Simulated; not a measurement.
# What PBE and CCSD(T) cost for C4B

C4B has 5 atoms, and is taken here as neutral and with spin multiplicity 2. A run at the CCSD(T)/def2-TZVPP level (155 basis functions) finished in 31 s, on 4 threads of an Intel Xeon Platinum 8259CL (Cascade Lake), building on an earlier run. Every run below took under a minute.

Neighbour distances: C–C 1.31 to 1.69 Å, B–C 1.55 to 1.69 Å. Single points, computed with an electronic-structure code. Settings: unrestricted; no search from other starts; started from an earlier run. Each run used 4 threads of an Intel Xeon Platinum 8259CL (Cascade Lake).

| Method | Basis | Energy (hartree) | Correlation energy (hartree) | Dipole (D) | Wall time | Notes |
| --- | --- | --- | --- | --- | --- | --- |
| PBE-D4 | def2-TZVP (155 functions) | −176.74715 | – | 0.84 | 1.8 s | also forces |
| r²SCAN-D4 | def2-TZVP (155 functions) | −176.86588 | – | – | 2.9 s |  |
| BHLYP-D4 | def2-TZVP (155 functions) | −176.84440 | – | – | 4.0 s |  |
| LC-ωPBE | def2-TZVP (155 functions) | −176.78638 | – | – | 3.8 s |  |
| PBE0-D4 | def2-TZVP (155 functions) | −176.74123 | – | – | 2.0 s |  |
| CCSD(T) | def2-TZVPP (155 functions) | −176.55014 | −0.70388 | – | 31 s | 5 frozen orbitals |

No ratio to PBE-D4/def2-TZVP is drawn for the higher levels, since the runs differ in settings. ⟨S²⟩ of the unrestricted determinant reaches 1.17, against 0.75 for a pure spin state. The T1 diagnostic reaches 0.056, so coupled cluster is less dependable here than usual.

The CCSD(T)/def2-TZVPP run was launched with `dft run in.yaml --threads 4 --pin off --events-out ev --progress --plain --max-ram 3916MiB`.

Each time is the wall time of a single run on a shared host, where other jobs can slow it. The program was a development build of December 2026, and later builds may differ in speed. Results belong to these settings; their convergence is not shown here.
